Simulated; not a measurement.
# The cost of calculations on ZnSi2ClF2

ZnSi2ClF2 (SMILES F[Si][Zn][Si+](F)Cl) has 6 atoms, and is taken here with a charge of +1 and with spin multiplicity 3, which need not be its ground state. A run at the r²SCAN-D4/def2-SVP level (113 basis functions) needed 5.4 s, on 2 threads of an Intel Xeon Platinum 8259CL (Cascade Lake).

Neighbour distances: Zn–Si 2.47 to 2.57 Å, Si–Cl 1.97 Å, Si–F 1.62 to 1.64 Å. Single points, computed with an electronic-structure code. Settings: unrestricted. Each one ran with 2 threads of an Intel Xeon Platinum 8259CL (Cascade Lake).
- r²SCAN-D4 (def2-SVP, 113 functions; no search from other starts): 5.4 s; energy −3017.11148 hartree
- HF (STO-3G, 55 functions): 24 s; energy −2979.19145 hartree

No ratio is drawn from the two times, since the runs differ in settings. ⟨S²⟩ of the unrestricted determinant reaches 2.97, against 2.00 for a pure spin state.

The r²SCAN-D4/def2-SVP run was launched with `dft run input.yaml --threads 2 --pin off --max-ram 4350MiB --events-out events.jsonl --progress --plain --runs-dir runs`.

Each time is the wall time of a single run on a host shared with other jobs, which makes it rough. The times of the program are those of a development build of December 2026. Unless noted, its times include a search for a lower state from other starts. Results belong to these settings; their convergence is not shown here.
